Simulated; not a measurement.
How long does RPA@PBE take for Be9H26O9?

Be9H26O9 has 44 atoms, and is taken here as neutral and with spin multiplicity 1. A run at the RPA@PBE/def2-TZVP level (606 basis functions) finished in 7.5 s, on one NVIDIA H100 GPU and 2 threads of an AMD EPYC 7R13 (Zen 3), building on an earlier run. Every run below took under ten seconds.

Neighbour distances include: Be–O 1.57 to 1.93 Å, Be–Be 2.33 to 2.34 Å, O–H 0.96 to 0.98 Å, Be–H 1.35 to 1.58 Å. No bond of normal length joins its 5 pieces, which come within 1.97 Å. Single points, run with an electronic-structure code. Settings: no search from other starts. Hardware for each run: one NVIDIA H100 GPU and 2 threads of an AMD EPYC 7R13 (Zen 3).

Method     Basis                      Energy (hartree)  Correlation energy (hartree)  HOMO–LUMO gap (eV)  Dipole (D)  Wall time  Notes
PBE-D4     def2-TZVP (606 functions)  −825.38519        –                             3.82                –           3.5 s      density fitting; started from an earlier run
r²SCAN-D4  def2-TZVP (606 functions)  −826.02779        –                             4.63                –           5.5 s      density fitting; started from an earlier run
HF         6-31G (214 functions)      −821.15120        –                             13.09               –           1.6 s
B3LYP-D4   6-31G (214 functions)      −826.13593        –                             5.98                –           2.3 s
HSE06-D4   def2-TZVP (606 functions)  −825.41774        –                             –                   5.48        7.0 s      density fitting; also forces
LC-ωPBE    def2-TZVP (606 functions)  −825.91268        –                             10.57               –           3.4 s      density fitting; started from an earlier run
B2PLYP     def2-TZVP (606 functions)  −825.85229        –                             –                   –           4.1 s      9 frozen orbitals; density fitting; started from an earlier run
MP2        def2-TZVP (606 functions)  −824.73027        −3.07572                      –                   –           4.7 s      9 frozen orbitals; started from an earlier run
RPA@PBE    def2-TZVP (606 functions)  −826.54777        −5.06866                      –                   –           7.5 s      9 frozen orbitals; started from an earlier run

No ratio to PBE-D4/def2-TZVP is drawn for the higher levels, because of different settings or a start from an earlier run.

The RPA@PBE/def2-TZVP run was launched with:
    dft run in.yaml --threads 2 --pin off --events-out ev --progress --plain --max-ram 22528MiB --backend cuda --devices 0, --max-vram 18GiB

Times are wall-clock times, each measured once on a host shared with other jobs, which makes it rough. Other jobs may have used the GPU too. The program was a development build of December 2026, and later builds may differ in speed. The results hold for the settings shown, and need not be converged.
